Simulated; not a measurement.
# CHAlS at 12 levels of theory: results, times and hardware

CHAlS has 4 atoms, and is taken here as neutral and with spin multiplicity 3, which need not be its ground state. A run at the CCSDT(Q)/cc-pVDZ level (55 basis functions) finished in 3.1 min, on 1 thread of an Arm Neoverse V1. Every run below took under five minutes.

Neighbour distances: Al–S 2.02 Å, Al–C 1.95 Å, C–H 1.10 Å. Single points, computed with an electronic-structure code. Each one ran with 1 thread of an Arm Neoverse V1.

| Method | Basis | Energy (hartree) | Correlation energy (hartree) | Dipole (D) | Wall time | Notes |
| --- | --- | --- | --- | --- | --- | --- |
| PBE | cc-pVDZ (55 functions) | −678.85882 | – | – | 3.1 s | unrestricted |
| B97M-V | cc-pVDZ (55 functions) | −679.06474 | – | – | 12 s | unrestricted |
| r²SCAN | cc-pVDZ (55 functions) | −679.14847 | – | 3.90 | 6.5 s | unrestricted; also forces |
| HF | cc-pVDZ (55 functions) | −677.83698 | – | – | 1.2 s | unrestricted |
| B3LYP | cc-pVDZ (55 functions) | −679.25486 | – | – | 3.2 s | unrestricted |
| CAM-B3LYP | cc-pVDZ (55 functions) | −679.20067 | – | – | 3.5 s | unrestricted |
| PBE0 | cc-pVDZ (55 functions) | −678.91859 | – | 4.07 | 3.4 s | unrestricted; also forces |
| B2PLYP | cc-pVDZ (55 functions) | −678.91925 | – | – | 3.2 s | 11 frozen orbitals; unrestricted |
| RPA@PBE | cc-pVDZ (55 functions) | −678.28023 | −0.47974 | – | 4.8 s | 11 frozen orbitals; unrestricted |
| SC-NEVPT2(8,7) | 6-31G (37 functions) | −677.88583 | – | – | 9.5 s | restricted open-shell; also forces |
| CCSD(T) | cc-pVDZ (55 functions) | −678.14260 | −0.30563 | – | 14 s | 11 frozen orbitals; unrestricted; also forces |
| CCSDT(Q) | cc-pVDZ (55 functions) | −678.14546 | −0.30848 | – | 3.1 min | 11 frozen orbitals; unrestricted |

No ratio to PBE/cc-pVDZ is drawn for the higher levels, because of different settings or searches for a lower state. CCSDT(Q)/cc-pVDZ lies 2.86 millihartree below CCSD(T)/cc-pVDZ.

The CCSDT(Q)/cc-pVDZ run was launched with `dft run in.yaml --threads 1 --pin off --events-out ev --progress --plain --max-ram 2393MiB`.

Times are wall-clock times, each measured once on a shared host, where other jobs can slow it. The program was a development build of December 2026, and later builds may differ in speed. Unless noted, its times include a search for a lower state from other starts. Results belong to these settings; their convergence is not shown here.
